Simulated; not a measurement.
# What PBE and PBE0 cost for NaSiH3O

NaSiH3O has 6 atoms, and is taken here as neutral and with spin multiplicity 1. A geometry optimisation at the PBE0-D4/def2-TZVP level (118 basis functions) took 39 s, on 2 threads of an Arm Neoverse N1. Every run below took under a minute.

Neighbour distances at the start: Na–Si 3.26 Å, Si–O 1.57 Å, Na–O 1.85 Å, Si–H 1.47 to 1.50 Å. Geometry optimisation, computed with an electronic-structure code. Settings: def2-TZVP (118 functions). PBE0-D4 took 39 s on 2 threads of an Arm Neoverse N1. Result: energy −528.61230 hartree, dipole 9.64 D.

Neighbour distances at the start: Na–Si 2.65 Å, Si–O 1.77 Å, Na–O 2.21 Å, Si–H 1.42 to 1.52 Å. Geometry optimisation, computed with an electronic-structure code. Settings: def2-SVP (62 functions). PBE-D4 took 17 s on 2 threads of an Arm Neoverse V2. Result: energy −528.30523 hartree, dipole 9.34 D.

The PBE0-D4/def2-TZVP run was launched with `dft run in.yaml --threads 2 --pin off --events-out ev --progress --plain --max-ram 4352MiB`.

Times are wall-clock times, each measured once on a shared host, where other jobs can slow it. The times of the program are those of a development build of December 2026. Unless noted, its times include a search for a lower state from other starts. The results hold for the settings shown, and need not be converged.
